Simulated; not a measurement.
# B8Si2: results and run times by method

B8Si2 has 10 atoms, and is taken here with a charge of +1 and with spin multiplicity 2. A run at the PBE0-D4/def2-TZVP level (322 basis functions) needed 87 s, on 4 threads of an Arm Neoverse V1.

Neighbour distances: B–Si 1.97 to 2.05 Å, B–B 1.57 to 1.93 Å. Single points, computed with an electronic-structure code. Settings: def2-TZVP (322 functions); unrestricted; no search from other starts. Each run used 4 threads of an Arm Neoverse V1.

| Method | Energy (hartree) | Wall time | Notes |
| --- | --- | --- | --- |
| PBE-D4 | −776.80515 | 53 s | started from an earlier run |
| r²SCAN-D4 | −777.20574 | 55 s | started from an earlier run |
| PBE0-D4 | −776.86845 | 87 s |  |

No ratio to PBE-D4 is drawn for r²SCAN-D4 or PBE0-D4, because of different settings or a start from an earlier run.

The PBE0-D4 run was launched with `dft run in.yaml --threads 4 --pin off --events-out ev --progress --plain --max-ram 6963MiB`.

Each time is the wall time of a single run on a host shared with other jobs, which makes it rough. The times of the program are those of a development build of December 2026. The results hold for the settings shown, and need not be converged.
